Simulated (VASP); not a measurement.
# Timings for CaZrN2: PBEsol and r²SCAN

The system is a periodic cell of composition CaZrN2. A run at the r²SCAN level (32 atoms, 2×2×2 k mesh) needed 36 min in VASP, with 1 MPI rank on an AMD EPYC (Zen 5).

Cell: 32 atoms, space group P1, edges of 6.698, 6.698 and 9.243 Å, angles of 90°, 12.96 Å³ per atom. Single point with forces and stress, computed with VASP 6.6.1. Settings: plane waves to 520 eV with PAW (Ca_sv, N, Zr_sv); a 2×2×2 k mesh; no spin polarisation. PBEsol took 17 min with 1 MPI rank on an Intel Xeon. Result: no gap, pressure 0.1 GPa, largest force 1.557 eV/Å.

The forces show that the atoms are well away from equilibrium.

Another cell: 32 atoms, space group P1, edges of 6.704, 6.704 and 9.251 Å, angles of 90°, 12.99 Å³ per atom. Single point with forces and stress, computed with VASP 6.6.1. Settings: plane waves to 520 eV with PAW (Ca_sv, N, Zr_sv); a 2×2×2 k mesh; no spin polarisation. r²SCAN took 36 min with 1 MPI rank on an AMD EPYC (Zen 5). Result: gap 0.03 eV, pressure 1.6 GPa, largest force 1.980 eV/Å.

The forces show that the atoms are well away from equilibrium. The time of r²SCAN includes a first step with PBE, which took 13 min.

Each step of the r²SCAN run was launched with `mpirun -np 1 vasp_std > vasp.out`.

Times are wall-clock times, each measured once on a host shared with other jobs, which makes it rough. Gaps are read on the k mesh, which can miss the band edges. The 2×2×2 mesh is coarse, and a denser one would cost more. The results hold for the settings shown, and need not be converged.
